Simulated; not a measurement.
The cost of calculations on GaSnSiH2F

GaSnSiH2F has 6 atoms, and is taken here as neutral and with spin multiplicity 1. A run at the CCSD(T)/def2-SVP level (100 basis functions) took 13 s, on 1 thread of an Intel Xeon 6975P-C (Granite Rapids). Every run below took under a minute.

Neighbour distances: Sn–Si 2.51 Å, Sn–F 2.23 Å, Ga–F 1.99 Å, Si–H 1.50 Å. Single points, computed with an electronic-structure code. Settings: core potential. Hardware for each run: 1 thread of an Intel Xeon 6975P-C (Granite Rapids).

Method   Basis                       Energy (hartree)  Correlation energy (hartree)  Wall time  Notes
MP2      def2-TZVPP (199 functions)  −2527.10266       −0.89146                      11 s       19 frozen orbitals
CCSD(T)  def2-SVP (100 functions)    −2526.35448       −0.62523                      13 s       19 frozen orbitals

No ratio is drawn from the two times, since the runs differ in settings.

The CCSD(T)/def2-SVP run was launched with:
    dft run input.yaml --threads 1 --pin off --max-ram 2610MiB --events-out events.jsonl --progress --plain --runs-dir runs

Each time is the wall time of a single run on a host shared with other jobs, which makes it rough. The times of the program are those of a development build of December 2026. Unless noted, its times include a search for a lower state from other starts. Results belong to these settings; their convergence is not shown here.
